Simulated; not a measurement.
# CH4BCaF: results and run times by method

CH4BCaF has 8 atoms, and is taken here as neutral and with spin multiplicity 1. A run at the CCSD(T)/def2-TZVP level (153 basis functions) needed 27 s, on 2 threads of an Arm Neoverse V2. Every run below took under a minute.

Neighbour distances include: Ca–F 1.97 Å, Ca–C 2.52 Å, Ca–B 2.63 Å, B–C 1.47 Å. Single points, computed with an electronic-structure code. Each run used 2 threads of an Arm Neoverse V2.

| Method | Basis | Energy (hartree) | Correlation energy (hartree) | HOMO–LUMO gap (eV) | Dipole (D) | Wall time | Notes |
| --- | --- | --- | --- | --- | --- | --- | --- |
| PBE0 | def2-TZVPD (186 functions) | −842.57606 | – | 4.91 | 1.90 | 7.8 s | also forces |
| CCSD(T) | def2-TZVP (153 functions) | −842.02155 | −0.81229 | – | – | 27 s | 8 frozen orbitals |

No ratio is drawn from the two times, since the runs differ in settings.

The CCSD(T)/def2-TZVP run was launched with `dft run input.yaml --threads 2 --pin off --max-ram 4350MiB --events-out events.jsonl --progress --plain --runs-dir runs`.

Each time is the wall time of a single run on a host shared with other jobs, which makes it rough. The times of the program are those of a development build of December 2026. Unless noted, its times include a search for a lower state from other starts. Results belong to these settings; their convergence is not shown here.
